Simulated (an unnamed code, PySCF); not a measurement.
# How long does B3LYP take for C3H8?

C3H8 (SMILES CCC) has 11 atoms, and is taken here as neutral and with spin multiplicity 3, which need not be its ground state. A run at the B3LYP-D4/def2-TZVP level (141 basis functions) needed 52 s in PySCF, on 4 threads of an Intel Xeon 6975P-C (Granite Rapids).

Neighbour distances: C–C 1.53 Å, C–H 1.09 Å. Single point, run with PySCF 2.14.0. Settings: def2-TZVP (141 functions); unrestricted; density fitting. B3LYP-D4 took 52 s on 4 threads of an Intel Xeon 6975P-C (Granite Rapids). Result: energy −118.87739 hartree, dipole 0.88 D.

Another geometry was used too. Neighbour distances: C–C 1.52 Å, C–H 1.09 Å. Single point, run with the unnamed code. Settings: def2-SVP (82 functions); unrestricted; no search from other starts; r²SCAN-D4. Result: energy −118.62805 hartree.

The B3LYP-D4/def2-TZVP run was launched with `python input.py`.

Each time is the wall time of a single run on a host shared with other jobs, which makes it rough. The unnamed code was a development build of December 2026. The results hold for the settings shown, and need not be converged.
